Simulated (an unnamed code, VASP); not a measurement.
# AlSi15O31: results and run times by method

The system is a supercell of composition AlSi15O31 with a charge of +1 per cell. A run at the HSE06 level (47 atoms, 1×1×1 k mesh) needed 2.7 min in VASP, on one NVIDIA H100 GPU and 1 MPI rank on an AMD EPYC 7R13 (Zen 3).

Cell: 47 atoms, edges of 10.098 Å, angles of 119.6°, 119.6° and 90.7°, 15.59 Å³ per atom. Single points with forces and stress, run with VASP 6.6.1. Settings: a 1×1×1 k mesh; no spin polarisation.

| Method | Basis | Largest force (eV/Å) | Wall time | Hardware | Notes |
| --- | --- | --- | --- | --- | --- |
| PBE | PAW (Al, O, Si), 520 eV | 0.084 | 3.5 min | 1 MPI rank, Intel Xeon (Emerald Rapids) |  |
| r²SCAN | PAW (Al, O, Si), 580 eV | 0.590 | 9.9 min | 1 MPI rank, Intel Xeon (Emerald Rapids) |  |
| HSE06 | PAW (Al, O, Si), 520 eV | 0.758 | 2.7 min | 1 × NVIDIA H100 + 1 MPI rank, AMD EPYC 7R13 (Zen 3) | PRECFOCK = Fast |

No ratio to PBE is drawn for r²SCAN or HSE06, since the runs differ in hardware or settings. The times of r²SCAN and HSE06 include a first step with PBE, which took 3.2 min and 42 s.

The cell is the same as above. Single points with forces, computed with the unnamed code. Settings: a 1×1×1 k mesh; no spin polarisation. Hardware for each run: 8 threads of an Arm Neoverse V2.

| Method | Basis | Gap (eV) | Largest force (eV/Å) | Notes |
| --- | --- | --- | --- | --- |
| PBE | PAW (an earlier set), 420 eV | 4.88 | 0.021 | started from an earlier run |
| r²SCAN | PAW (an earlier set), 500 eV | 5.54 | 0.651 |  |
| HSE06 | PAW (an earlier set), 420 eV | 6.67 | 0.796 | started from an earlier run; also populations and analysis of states |

No ratio to PBE is drawn for r²SCAN or HSE06, since the runs differ in settings. The gap is 1.79 eV wider with HSE06 than with PBE.

Each step of the HSE06 (VASP) run was launched with `mpirun -np 1 vasp_gam > vasp.out`.

Times are wall-clock times, each measured once on a host shared with other jobs, which makes it rough. Other jobs may have used the GPU too. The unnamed code was a development build of December 2026. Gaps lie between the cell's highest filled and lowest empty level on the k mesh. The 1×1×1 mesh is coarse, and a denser one would cost more. The results hold for the settings shown, and need not be converged.
